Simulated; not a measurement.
# What r²SCAN and MP2 cost for CH8N3V

CH8N3V has 13 atoms, and is taken here as neutral and with spin multiplicity 3, which need not be its ground state. A run at the MP2/def2-TZVPP level (300 basis functions) finished in 5.4 min, on 2 threads of an Arm Neoverse V2. Every run below took under ten minutes.

Neighbour distances: V–N 1.63 to 2.15 Å, V–C 2.04 Å, N–H 1.02 Å, C–H 1.10 to 1.11 Å. Single point, computed with an electronic-structure code. Settings: def2-TZVPP (300 functions); unrestricted. MP2 (9 frozen orbitals) took 5.4 min on 2 threads of an Arm Neoverse V2. Result: energy −1150.03715 hartree, correlation energy −1.25425 hartree.

⟨S²⟩ of the unrestricted determinant reaches 2.70, against 2.00 for a pure spin state.

Another geometry was used too. Neighbour distances: V–N 1.60 to 2.22 Å, V–C 1.82 Å, N–H 1.02 Å, C–H 1.09 to 1.10 Å. Single point, run with an electronic-structure code. Settings: def2-SVP (127 functions); unrestricted; no search from other starts. r²SCAN-D4 took 11 s on 2 threads of an Arm Neoverse V2. Result: energy −1150.68986 hartree.

The MP2/def2-TZVPP run was launched with `dft run input.yaml --threads 2 --pin off --max-ram 6090MiB --events-out events.jsonl --progress --plain --runs-dir runs`.

Times are wall-clock times, each measured once on a shared host, where other jobs can slow it. The program was a development build of December 2026, and later builds may differ in speed. Unless noted, its times include a search for a lower state from other starts. Results belong to these settings; their convergence is not shown here.
